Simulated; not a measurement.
Sn6S12: results and run times by method

Sn6S12 has 18 atoms, and is taken here as neutral and with spin multiplicity 1. A run at the RPA@PBE/def2-SVP level (372 basis functions) finished in 8.5 s, on one NVIDIA H100 GPU and 2 threads of an AMD EPYC 7R13 (Zen 3), building on an earlier run. Every run below took under ten seconds.

Neighbour distances: Sn–S 2.46 to 2.87 Å, S–S 2.05 to 2.16 Å. Single points, run with an electronic-structure code. Settings: no search from other starts; core potential; started from an earlier run. Each run used one NVIDIA H100 GPU and 2 threads of an AMD EPYC 7R13 (Zen 3).

Method     Basis                      Energy (hartree)  Correlation energy (hartree)  HOMO–LUMO gap (eV)  Wall time  Notes
PBE-D4     def2-SVP (372 functions)   −6061.23914       –                             1.35                4.1 s
r²SCAN-D4  def2-TZVP (744 functions)  −6065.04893       –                             1.58                6.0 s      density fitting
PBE0-D4    def2-SVP (372 functions)   −6061.60334       –                             2.80                4.9 s
MP2        def2-SVP (372 functions)   −6051.45274       −2.12935                      –                   4.6 s      84 frozen orbitals
RPA@PBE    def2-SVP (372 functions)   −6052.55187       −3.49912                      –                   8.5 s      84 frozen orbitals

No ratio to PBE-D4/def2-SVP is drawn for the higher levels, because of different settings or a start from an earlier run.

The RPA@PBE/def2-SVP run was launched with:
    dft run in.yaml --threads 2 --pin off --events-out ev --progress --plain --max-ram 22528MiB --backend cuda --devices 0, --max-vram 18GiB

Each time is the wall time of a single run on a shared host, where other jobs can slow it. Other jobs may have used the GPU too. The times of the program are those of a development build of December 2026. The results hold for the settings shown, and need not be converged.
